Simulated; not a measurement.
# How long does PBE0 take for CHFOSe?

CHFOSe (SMILES O=C(F)[SeH]) has 5 atoms, and is taken here as neutral and with spin multiplicity 3, which need not be its ground state. A run at the PBE0/def2-TZVPD level (183 basis functions) needed 47 s, on 1 thread of an Arm Neoverse V1. Every run below took under a minute.

Neighbour distances: C–Se 1.93 Å, C–F 1.35 Å, C–O 1.19 Å, Se–H 1.48 Å. Single point, computed with an electronic-structure code. Settings: def2-TZVPD (183 functions); unrestricted. PBE0 took 47 s on 1 thread of an Arm Neoverse V1. Result: energy −2614.74468 hartree.

Another geometry was used too. Neighbour distances: C–Se 1.88 Å, C–F 1.35 Å, C–O 1.18 Å, Se–H 1.45 Å. Single point, computed with an electronic-structure code. Settings: def2-SVP (79 functions); unrestricted; no search from other starts. r²SCAN-D4 took 6.9 s on 1 thread of an Arm Neoverse V1. Result: energy −2614.57518 hartree.

The PBE0/def2-TZVPD run was launched with `dft run input.yaml --threads 1 --pin off --max-ram 2610MiB --events-out events.jsonl --progress --plain --runs-dir runs`.

Each time is the wall time of a single run on a shared host, where other jobs can slow it. The program was a development build of December 2026, and later builds may differ in speed. Unless noted, its times include a search for a lower state from other starts. The results hold for the settings shown, and need not be converged.
